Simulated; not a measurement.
# The cost of calculations on CH5Cl2Si2

CH5Cl2Si2 (SMILES C[SiH2][Si+](Cl)Cl) has 10 atoms, and is taken here with a charge of +1 and with spin multiplicity 1. A run at the CCSD(T)/def2-SVP level (111 basis functions) took 4.2 s, on 2 threads of an Intel Xeon 6975P-C (Granite Rapids). Every run below took under ten seconds.

Neighbour distances include: Si–Cl 2.00 to 2.01 Å, Si–Si 2.42 Å, Si–C 1.87 Å, Si–H 1.48 Å. Single points, computed with an electronic-structure code. Each one ran with 2 threads of an Intel Xeon 6975P-C (Granite Rapids).

| Method | Basis | Energy (hartree) | Correlation energy (hartree) | HOMO–LUMO gap (eV) | Wall time | Notes |
| --- | --- | --- | --- | --- | --- | --- |
| PBE0 | def2-TZVPD (260 functions) | −1539.77968 | – | 5.77 | 6.9 s | also forces |
| MP2 | def2-TZVPP (269 functions) | −1538.30859 | −0.76649 | – | 4.2 s | 21 frozen orbitals |
| CCSD(T) | def2-SVP (111 functions) | −1537.63495 | −0.66776 | – | 4.2 s | 21 frozen orbitals |

No ratio to PBE0/def2-TZVPD is drawn for MP2/def2-TZVPP or CCSD(T)/def2-SVP, since the runs differ in settings.

Another geometry was used too. Neighbour distances include: Si–Cl 1.97 Å, Si–Si 2.40 Å, Si–C 1.89 Å, Si–H 1.47 Å. Single point, run with an electronic-structure code. Settings: def2-SVP (111 functions); no search from other starts. r²SCAN-D4 took 1.1 s on 2 threads of an Intel Xeon 6975P-C (Granite Rapids). Result: energy −1539.66730 hartree, HOMO–LUMO gap 4.26 eV.

The CCSD(T)/def2-SVP run was launched with `dft run input.yaml --threads 2 --pin off --max-ram 4350MiB --events-out events.jsonl --progress --plain --runs-dir runs`.

Each time is the wall time of a single run on a host shared with other jobs, which makes it rough. The times of the program are those of a development build of December 2026. Unless noted, its times include a search for a lower state from other starts. The results hold for the settings shown, and need not be converged.
